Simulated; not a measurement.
# C5H10S: results and run times by method

C5H10S has 16 atoms, and is taken here with a charge of +1 and with spin multiplicity 2. A run at the CCSD(T)/def2-TZVPP level (337 basis functions) finished in 51 s, on one NVIDIA H100 GPU and 2 threads of an AMD EPYC 7R13 (Zen 3).

Neighbour distances: C–S 1.82 to 1.83 Å, C–C 1.51 to 1.52 Å, C–H 1.09 to 1.10 Å. Single points, run with an electronic-structure code. Settings: unrestricted. Each one ran with one NVIDIA H100 GPU and 2 threads of an AMD EPYC 7R13 (Zen 3).

| Method | Basis | Energy (hartree) | Correlation energy (hartree) | Wall time | Notes |
| --- | --- | --- | --- | --- | --- |
| PBE-D4 | def2-TZVPP (337 functions) | −594.10421 | – | 3.8 s |  |
| r²SCAN-D4 | def2-TZVPP (337 functions) | −594.39271 | – | 3.4 s |  |
| B3LYP-D4 | def2-TZVPP (337 functions) | −594.57868 | – | 3.9 s |  |
| PBE0-D4 | def2-TZVPP (337 functions) | −594.16937 | – | 3.8 s |  |
| ωB97M-V | def2-TZVPP (337 functions) | −594.40241 | – | 5.5 s |  |
| B2PLYP | def2-TZVPP (337 functions) | −594.21674 | – | 4.0 s | 10 frozen orbitals |
| MP2 | def2-QZVPP (655 functions) | −593.59809 | −1.06163 | 9.5 s | 10 frozen orbitals |
| CCSD(T) | def2-TZVPP (337 functions) | −593.62449 | −1.10808 | 51 s | 10 frozen orbitals |

No ratio to PBE-D4/def2-TZVPP is drawn for the higher levels, because of different settings or searches for a lower state.

The CCSD(T)/def2-TZVPP run was launched with `dft run in.yaml --threads 2 --pin off --events-out ev --progress --plain --max-ram 22528MiB --backend cuda --devices 0, --max-vram 18GiB`.

Each time is the wall time of a single run on a shared host, where other jobs can slow it. Other jobs may have used the GPU too. The program was a development build of December 2026, and later builds may differ in speed. Unless noted, its times include a search for a lower state from other starts. Results belong to these settings; their convergence is not shown here.
